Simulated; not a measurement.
# Timings for InSiN2H7O: HF and r²SCAN

InSiN2H7O has 12 atoms, and is taken here as neutral and with spin multiplicity 1. A run at the r²SCAN-D4/def2-SVP level (121 basis functions) took 1.6 s, on 2 threads of an Intel Xeon 6975P-C (Granite Rapids).

Neighbour distances include: In–O 2.34 Å, In–N 2.42 to 2.58 Å, Si–O 1.72 Å, Si–N 1.92 Å. Single points, computed with an electronic-structure code. Hardware for each run: 2 threads of an Intel Xeon 6975P-C (Granite Rapids).

| Method | Basis | Energy (hartree) | HOMO–LUMO gap (eV) | Wall time | Notes |
| --- | --- | --- | --- | --- | --- |
| r²SCAN-D4 | def2-SVP (121 functions) | −668.29371 | 3.97 | 1.6 s | no search from other starts; core potential |
| HF | STO-3G (58 functions) | −6153.82346 | – | 0.50 s |  |

No cost ratio is given, since the runs differ in settings.

The r²SCAN-D4/def2-SVP run was launched with `dft run input.yaml --threads 2 --pin off --max-ram 5220MiB --events-out events.jsonl --progress --plain --runs-dir runs`.

Times are wall-clock times, each measured once on a host shared with other jobs, which makes it rough. The times of the program are those of a development build of December 2026. Unless noted, its times include a search for a lower state from other starts. The results hold for the settings shown, and need not be converged.
